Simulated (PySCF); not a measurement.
C2H3BCl2S at 2 levels of theory: results, times and hardware

C2H3BCl2S (SMILES ClB(Cl)C1CS1) has 9 atoms, and is taken here as neutral and with spin multiplicity 1. A TDDFT calculation at the PBE0/def2-SVPD level (165 basis functions) finished in 18 s in PySCF, on 1 thread of an Arm Neoverse V2. Every run below took under a minute.

Neighbour distances include: B–Cl 1.72 Å, C–S 1.79 to 1.84 Å, C–C 1.49 Å, B–C 1.57 Å. TDDFT calculations with polarisability, run with PySCF 2.14.0 (with in-house routines). Settings: density fitting. Each run used 1 thread of an Arm Neoverse V2.

Method  Basis                      Lowest singlet excitation (eV)  HOMO–LUMO gap (eV)  Wall time  Notes
LDA     3-21G (72 functions)       3.13                            2.92                3.3 s      1 singlet and 2 triplets; continuum solvent, tetrahydrofuran
PBE0    def2-SVPD (165 functions)  3.72                            5.09                18 s       6 singlets and 2 triplets

No ratio is drawn from the two times, since the runs differ in settings.

Each time is the wall time of a single run on a host shared with other jobs, which makes it rough. The results hold for the settings shown, and need not be converged.
